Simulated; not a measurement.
# The cost of calculations on Ni16N

The system is a slab of composition Ni16N. A run at the r²SCAN level (17 atoms, 7×7×1 k mesh) took 76 s, on one NVIDIA H100 GPU and 4 threads of an AMD EPYC 7R13 (Zen 3). Every run below took under five minutes.

Cell: 17 atoms, edges of 4.978, 4.978 and 22.597 Å, angles of 90°, 90° and 60°. Single points with forces, run with an electronic-structure code. Settings: a 7×7×1 k mesh; spin-polarised. Hardware for each run: one NVIDIA H100 GPU and 4 threads of an AMD EPYC 7R13 (Zen 3).
- PBE (plane waves to 420 eV with PAW): 11 s; no gap, largest force 0.360 eV/Å, net moment 7.49 μB
- RPBE (plane waves to 420 eV with PAW): 11 s; no gap, largest force 0.477 eV/Å, net moment 7.61 μB
- r²SCAN (plane waves to 500 eV with PAW): 76 s; no gap, largest force 0.501 eV/Å, net moment 11.34 μB

No ratio to PBE is drawn for r²SCAN, since the runs differ in settings.

Each time is the wall time of a single run on a host shared with other jobs, which makes it rough. Other jobs may have used the GPU too. The program was a development build of December 2026, and later builds may differ in speed. Results belong to these settings; their convergence is not shown here.
